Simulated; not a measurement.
# The cost of calculations on C5H5N3

C5H5N3 (SMILES N#CCC1=NCC=N1) has 13 atoms, and is taken here as neutral and with spin multiplicity 1. A run at the r²SCAN-D4/def2-SVP level (137 basis functions) finished in 1.7 s, on 4 threads of an Arm Neoverse V2. Every run below took under ten seconds.

Neighbour distances: C–N 1.14 to 1.43 Å, C–C 1.44 to 1.50 Å, C–H 1.07 to 1.09 Å. Single points, computed with an electronic-structure code. Each run used 4 threads of an Arm Neoverse V2.

| Method | Basis | Energy (hartree) | Wall time | Notes |
| --- | --- | --- | --- | --- |
| r²SCAN-D4 | def2-SVP (137 functions) | −357.27424 | 1.7 s | no search from other starts |
| HF | STO-3G (45 functions) | −351.09517 | 0.14 s |  |

No ratio is drawn from the two times, since the runs differ in settings.

The r²SCAN-D4/def2-SVP run was launched with `dft run input.yaml --threads 4 --pin off --max-ram 7830MiB --events-out events.jsonl --progress --plain --runs-dir runs`.

Times are wall-clock times, each measured once on a host shared with other jobs, which makes it rough. The times of the program are those of a development build of December 2026. Unless noted, its times include a search for a lower state from other starts. The results hold for the settings shown, and need not be converged.
